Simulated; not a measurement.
# What HF and r²SCAN cost for C2H3BK

C2H3BK has 7 atoms, and is taken here with a charge of +1 and with spin multiplicity 1. A run at the r²SCAN-D4/def2-SVP level (81 basis functions) took 4.8 s, on 1 thread of an AMD EPYC (Zen 3). Every run below took under ten seconds.

Neighbour distances: C–C 1.30 Å, B–C 1.37 Å, C–H 1.08 to 1.11 Å, B–H 1.14 Å. No bond of normal length joins C2H3B and K, which come within 3.17 Å. Single points, computed with an electronic-structure code. Each one ran with 1 thread of an AMD EPYC (Zen 3).
- r²SCAN-D4 (def2-SVP, 81 functions; no search from other starts): 4.8 s; energy −702.24381 hartree
- HF (STO-3G, 31 functions): 0.54 s; energy −693.77148 hartree

No ratio is drawn from the two times, since the runs differ in settings.

The r²SCAN-D4/def2-SVP run was launched with `dft run input.yaml --threads 1 --pin off --max-ram 2610MiB --events-out events.jsonl --progress --plain --runs-dir runs`.

Times are wall-clock times, each measured once on a shared host, where other jobs can slow it. The times of the program are those of a development build of December 2026. Unless noted, its times include a search for a lower state from other starts. The results hold for the settings shown, and need not be converged.
